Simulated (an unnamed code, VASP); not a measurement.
# Timings for ErIn3: PBE and r²SCAN

The system is a crystal of composition ErIn3. A run at the r²SCAN level (8 atoms, 3×3×3 k mesh) finished in 29 min in VASP, with 1 MPI rank on an Intel Xeon Platinum 8488C (Sapphire Rapids).

Starting cell: 4 atoms, space group Pm-3m, edges of 4.594 Å, angles of 90°, 24.24 Å³ per atom. Relaxation of cell and atoms, computed with the unnamed code. Settings: plane waves to 770 eV with PAW (another set); a 10×10×10 k mesh; no spin polarisation; PBE. Result: relaxed volume 24.71 Å³/atom, no gap.

Another cell: 8 atoms, space group Pm-3m, edges of 6.439 Å, angles of 60°, 23.60 Å³ per atom. Single point with populations, computed with VASP 6.6.1. Settings: plane waves to 800 eV with PAW (Er, In_d); a 3×3×3 k mesh; spin-polarised. r²SCAN took 29 min with 1 MPI rank on an Intel Xeon Platinum 8488C (Sapphire Rapids). Result: pressure 2.5 GPa.

The time of r²SCAN includes a first step with PBE, which took 11 min.

Each step of the r²SCAN run was launched with `mpirun -np 1 vasp_std > vasp.out`.

Times are wall-clock times, each measured once on a shared host, where other jobs can slow it. The unnamed code was a development build of December 2026. Some runs may not have reached the lowest state. Results belong to these settings; their convergence is not shown here.
